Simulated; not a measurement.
# Nb2H12O11 at 7 levels of theory: results, times and hardware

Nb2H12O11 has 25 atoms, and is taken here as neutral and with spin multiplicity 1. A run at the MP2/def2-SVP level (276 basis functions) took 12 s, on 4 threads of an Arm Neoverse V2, building on an earlier run. Every run below took under a minute.

Neighbour distances: Nb–O 1.87 to 2.36 Å, O–H 0.96 to 1.00 Å. No bond of normal length joins NbH5O5 and NbH7O6, which come within 1.65 Å. Single points, computed with an electronic-structure code. Settings: no search from other starts. Each run used 4 threads of an Arm Neoverse V2.

| Method | Basis | Energy (hartree) | Correlation energy (hartree) | HOMO–LUMO gap (eV) | Dipole (D) | Wall time | Notes |
| --- | --- | --- | --- | --- | --- | --- | --- |
| LDA | def2-TZVP (493 functions) | −943.45602 | – | 3.76 | – | 7.0 s | core potential; started from an earlier run |
| PBE-D4 | def2-TZVP (493 functions) | −948.76974 | – | 3.77 | – | 12 s | core potential; started from an earlier run |
| r²SCAN-D4 | def2-TZVP (493 functions) | −949.24748 | – | 4.22 | 6.33 | 26 s | core potential; started from an earlier run; also forces |
| HF | STO-3G (121 functions) | −8251.73699 | – | 13.93 | – | 2.7 s |  |
| BHLYP-D4 | def2-TZVP (493 functions) | −948.90178 | – | 8.73 | – | 32 s | core potential; started from an earlier run |
| PBE0-D4 | def2-TZVP (493 functions) | −948.64502 | – | 6.20 | – | 29 s | core potential; started from an earlier run |
| MP2 | def2-SVP (276 functions) | −945.77799 | −2.81094 | – | – | 12 s | 11 frozen orbitals; core potential; started from an earlier run |

No ratio to PBE-D4/def2-TZVP is drawn for the higher levels, because of different settings or a start from an earlier run.

The MP2/def2-SVP run was launched with `dft run in.yaml --threads 4 --pin off --events-out ev --progress --plain --max-ram 6963MiB`.

Each time is the wall time of a single run on a shared host, where other jobs can slow it. The program was a development build of December 2026, and later builds may differ in speed. Results belong to these settings; their convergence is not shown here.
